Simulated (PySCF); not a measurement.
# The cost of calculations on C6H10O2

C6H10O2 (SMILES C1COC(C2CC2)O1) has 18 atoms, and is taken here as neutral and with spin multiplicity 1. An NMR calculation at the PBE0/pcSseg-1 level (186 basis functions) needed 28 s in PySCF, on 1 thread of an Arm Neoverse V2.

Neighbour distances: C–O 1.41 Å, C–C 1.50 to 1.53 Å, C–H 1.08 to 1.10 Å. NMR calculations with field gradients, run with PySCF 2.14.0 (with in-house routines). Settings: density fitting. Each one ran with 1 thread of an Arm Neoverse V2.
- HCTH407 (def2-SVP, 162 functions; continuum solvent, tetrahydrofuran): 17 s; mean C shielding 147.2 ppm, mean H shielding 29.49 ppm, HOMO–LUMO gap 6.76 eV
- PBE0 (pcSseg-1, 186 functions; also fields on a grid): 28 s; mean C shielding 140.0 ppm, mean H shielding 29.43 ppm, HOMO–LUMO gap 8.77 eV

No cost ratio is given, since the runs differ in settings.

Each time is the wall time of a single run on a shared host, where other jobs can slow it. Results belong to these settings; their convergence is not shown here.
